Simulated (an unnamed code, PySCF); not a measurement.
C4H4F4S at 3 levels of theory: results, times and hardware

C4H4F4S (SMILES CSC(=CF)C(F)(F)F) has 13 atoms, and is taken here as neutral and with spin multiplicity 1.

Neighbour distances: C–S 1.76 to 1.82 Å, C–F 1.33 to 1.35 Å, C–C 1.34 to 1.50 Å, C–H 1.08 to 1.09 Å. Single points, computed with the unnamed code. Hardware for each run: 4 threads of an Arm Neoverse V2.

Method     Basis                     Energy (hartree)  Wall time  Notes
r²SCAN-D4  def2-SVP (150 functions)  −951.54692        2.3 s      no search from other starts
HF         STO-3G (53 functions)     −937.25248        0.24 s

No cost ratio is given, since the runs differ in settings.

Another geometry was used too. Neighbour distances: C–S 1.75 to 1.82 Å, C–F 1.34 Å, C–C 1.33 to 1.51 Å, C–H 1.08 to 1.09 Å. TDDFT calculation with polarisability, computed with PySCF 2.14.0 (with in-house routines). Settings: def2-SVPD (231 functions); density fitting; PBE0 (6 singlets and 2 triplets). Result: lowest singlet excitation 5.31 eV, HOMO–LUMO gap 6.13 eV.

The r²SCAN-D4/def2-SVP run was launched with:
    dft run input.yaml --threads 4 --pin off --max-ram 7830MiB --events-out events.jsonl --progress --plain --runs-dir runs

Times are wall-clock times, each measured once on a shared host, where other jobs can slow it. The unnamed code was a development build of December 2026, and later builds may differ in speed. Unless noted, its times include a search for a lower state from other starts. Results belong to these settings; their convergence is not shown here.
